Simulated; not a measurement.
# Timings for WH2Cl2F4: PBE and PBE0

WH2Cl2F4 has 9 atoms, and is taken here as neutral and with spin multiplicity 1. A geometry optimisation at the PBE0/def2-SVP level (134 basis functions) needed 37 s, on 4 threads of an Arm Neoverse V2. Every run below took under a minute.

Neighbour distances at the start: W–Cl 2.29 to 2.33 Å, W–F 1.84 to 1.86 Å, W–H 1.71 Å, F–H 0.92 Å. No bond of normal length joins WHCl2F3 and HF, which come within 1.87 Å. Geometry optimisation, computed with an electronic-structure code. Settings: def2-SVP (134 functions); core potential. PBE0 took 37 s on 4 threads of an Arm Neoverse V2. Result: energy −1386.94917 hartree, dipole 3.46 D.

Neighbour distances at the start: W–Cl 2.33 to 2.38 Å, W–F 1.86 to 1.88 Å, W–H 1.68 Å, F–H 0.93 Å. No bond of normal length joins WHCl2F3 and HF, which come within 2.57 Å. Geometry optimisation, computed with an electronic-structure code. Settings: def2-SVP (134 functions); core potential. PBE-D4 took 39 s on 4 threads of an Arm Neoverse V1. Result: energy −1386.98035 hartree, dipole 0.81 D.

The PBE0 run was launched with `dft run input.yaml --threads 4 --pin off --max-ram 5120MiB --backend cpu --events-out ev --progress --plain --runs-dir out`.

Times are wall-clock times, each measured once on a host shared with other jobs, which makes it rough. The program was a development build of December 2026, and later builds may differ in speed. Unless noted, its times include a search for a lower state from other starts. The results hold for the settings shown, and need not be converged.
